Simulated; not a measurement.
# What LC-ωPBE and B3LYP cost for C2H6AsN

C2H6AsN (SMILES C=N[AsH]C) has 10 atoms, and is taken here as neutral and with spin multiplicity 3, which need not be its ground state. A run at the B3LYP/def2-SVP level (104 basis functions) needed 7.5 s, on 4 threads of an Arm Neoverse V1. Every run below took under a minute.

Neighbour distances include: As–N 1.87 Å, C–As 1.96 Å, C–N 1.26 Å, As–H 1.54 Å. Single point with forces, computed with an electronic-structure code. Settings: aug-cc-pVDZ (159 functions); unrestricted. LC-ωPBE took 11 s on 4 threads of an Arm Neoverse V1. Result: energy −2369.86666 hartree, dipole 1.69 D.

Another geometry was used too. Neighbour distances include: As–N 1.92 Å, C–As 1.95 Å, C–N 1.18 Å, As–H 1.71 Å. The geometry need not be a minimum. Single point with forces, run with an electronic-structure code. Settings: def2-SVP (104 functions); unrestricted. B3LYP took 7.5 s on 4 threads of an Arm Neoverse V1. Result: energy −2369.86219 hartree, dipole 0.76 D.

The B3LYP/def2-SVP run was launched with `dft run in.yaml --threads 4 --pin off --events-out ev --progress --plain --max-ram 10444MiB`.

Each time is the wall time of a single run on a host shared with other jobs, which makes it rough. The times of the program are those of a development build of December 2026. Unless noted, its times include a search for a lower state from other starts. The results hold for the settings shown, and need not be converged.
